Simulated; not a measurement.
C10H22: results and run times by method

C10H22 (SMILES CCCCCCCCCC) has 32 atoms, and is taken here as neutral and with spin multiplicity 1. A run at the MP2/def2-QZVPP level (1230 basis functions) finished in 48 s, on one NVIDIA H100 GPU and 5 threads of an AMD EPYC 7R13 (Zen 3). Every run below took under a minute.

Neighbour distances: C–C 1.52 Å, C–H 1.09 to 1.10 Å. Single points, run with an electronic-structure code. Each run used one NVIDIA H100 GPU and 5 threads of an AMD EPYC 7R13 (Zen 3).

Method     Basis                        Energy (hartree)  Correlation energy (hartree)  HOMO–LUMO gap (eV)  Dipole (D)  Wall time  Notes
PBE-D4     def2-TZVPP (618 functions)   −393.91844        –                             7.41                0.10        5.5 s      also forces
r²SCAN-D4  def2-TZVPP (618 functions)   −394.22268        –                             8.35                0.09        9.0 s      also forces
B3LYP-D4   def2-TZVPP (618 functions)   −394.53141        –                             9.07                0.10        8.0 s      also forces
PBE0-D4    def2-TZVPP (618 functions)   −393.99980        –                             9.55                –           7.0 s
ωB97M-V    def2-TZVPP (618 functions)   −394.23263        –                             13.25               0.10        9.5 s      also forces
B2PLYP     def2-TZVPP (618 functions)   −394.07879        –                             –                   –           12 s       10 frozen orbitals
MP2        def2-TZVPP (618 functions)   −393.40898        −1.76547                      –                   –           26 s       10 frozen orbitals
MP2        def2-QZVPP (1230 functions)  −393.53599        −1.87398                      –                   –           48 s       10 frozen orbitals

No ratio to PBE-D4/def2-TZVPP is drawn for the higher levels, because of different settings or a GPU on a shared host.

The MP2/def2-QZVPP run was launched with:
    dft run in.yaml --threads 5 --pin off --events-out ev --progress --plain --max-ram 66560MiB --backend cuda --devices 0, --max-vram 37GiB

Times are wall-clock times, each measured once on a host shared with other jobs, which makes it rough. Other jobs may have used the GPU too. The times of the program are those of a development build of December 2026. Unless noted, its times include a search for a lower state from other starts. The results hold for the settings shown, and need not be converged.
